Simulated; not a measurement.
# How long does HSE06 take for CdSi63C63?

The system is a supercell of composition CdSi63C63. A run at the HSE06 level (127 atoms, 1×1×1 shifted k mesh) took 24 s, on one NVIDIA H100 GPU and 4 threads of an AMD EPYC 7R13 (Zen 3), building on an earlier run.

Cell: 127 atoms, edges of 12.388 Å, angles of 60°, 10.58 Å³ per atom. Single points with forces, computed with an electronic-structure code. Settings: no spin polarisation. Hardware for each run: one NVIDIA H100 GPU and 4 threads of an AMD EPYC 7R13 (Zen 3).
- PBE (plane waves to 420 eV with PAW (an earlier set); 2×2×2 shifted mesh; started from an earlier run; also populations and analysis of states): 17 s; gap 1.28 eV, largest force 0.172 eV/Å
- r²SCAN (plane waves to 500 eV with PAW (an earlier set); 2×2×2 shifted mesh): 8.3 s; gap 1.57 eV, largest force 0.157 eV/Å
- HSE06 (plane waves to 420 eV with PAW (an earlier set); 1×1×1 shifted mesh; started from an earlier run; also populations and analysis of states): 24 s; gap 2.12 eV, largest force 0.310 eV/Å

No ratio to PBE is drawn for r²SCAN or HSE06, since the runs differ in settings.

Each time is the wall time of a single run on a shared host, where other jobs can slow it. Other jobs may have used the GPU too. The times of the program are those of a development build of December 2026. Gaps lie between the cell's highest filled and lowest empty level on the k mesh. Results belong to these settings; their convergence is not shown here.
